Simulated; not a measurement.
# What HF and r²SCAN cost for C2HClN2Se

C2HClN2Se (SMILES Clc1cnn[se]1) has 7 atoms, and is taken here as neutral and with spin multiplicity 1. A run at the r²SCAN-D4/def2-SVP level (111 basis functions) finished in 1.4 s, on 2 threads of an Intel Xeon Platinum 8488C (Sapphire Rapids).

Neighbour distances include: N–Se 1.85 Å, C–Se 1.86 Å, C–Cl 1.70 Å, N–N 1.24 Å. Single points, run with an electronic-structure code. Each run used 2 threads of an Intel Xeon Platinum 8488C (Sapphire Rapids).

| Method | Basis | Energy (hartree) | Wall time | Notes |
| --- | --- | --- | --- | --- |
| r²SCAN-D4 | def2-SVP (111 functions) | −3047.30084 | 1.4 s | no search from other starts |
| HF | STO-3G (48 functions) | −3010.92636 | 0.32 s |  |

No cost ratio is given, since the runs differ in settings.

The r²SCAN-D4/def2-SVP run was launched with `dft run input.yaml --threads 2 --pin off --max-ram 4350MiB --events-out events.jsonl --progress --plain --runs-dir runs`.

Each time is the wall time of a single run on a shared host, where other jobs can slow it. The times of the program are those of a development build of December 2026. Unless noted, its times include a search for a lower state from other starts. The results hold for the settings shown, and need not be converged.
